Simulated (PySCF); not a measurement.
# C4H7NO: results and run times by method

C4H7NO (SMILES CC=CC(N)=O) has 13 atoms, and is taken here as neutral and with spin multiplicity 1. A TDDFT calculation at the PBE0/def2-SVPD level (179 basis functions) finished in 38 s in PySCF, on 1 thread of an Intel Xeon at 2.5 GHz. Every run below took under a minute.

Neighbour distances include: C–O 1.21 Å, C–N 1.36 Å, C–C 1.33 to 1.49 Å, N–H 1.00 to 1.01 Å. NMR calculation with fields on a grid, run with PySCF 2.14.0 (with in-house routines). Settings: pcSseg-1 (137 functions); density fitting. KT2 took 24 s on 1 thread of an Intel Xeon Platinum 8488C (Sapphire Rapids). Result: mean C shielding 76.8 ppm, mean H shielding 27.72 ppm, HOMO–LUMO gap 4.12 eV.

Another geometry was used too. Neighbour distances include: C–O 1.23 Å, C–N 1.35 Å, C–C 1.33 to 1.48 Å, N–H 0.98 to 0.99 Å. The geometry need not be a minimum. TDDFT calculation with polarisability, run with PySCF 2.14.0 (with in-house routines). Settings: def2-SVPD (179 functions); density fitting. PBE0 (5 singlets) took 38 s on 1 thread of an Intel Xeon at 2.5 GHz. Result: lowest singlet excitation 4.56 eV, HOMO–LUMO gap 6.30 eV.

Times are wall-clock times, each measured once on a shared host, where other jobs can slow it. The results hold for the settings shown, and need not be converged.
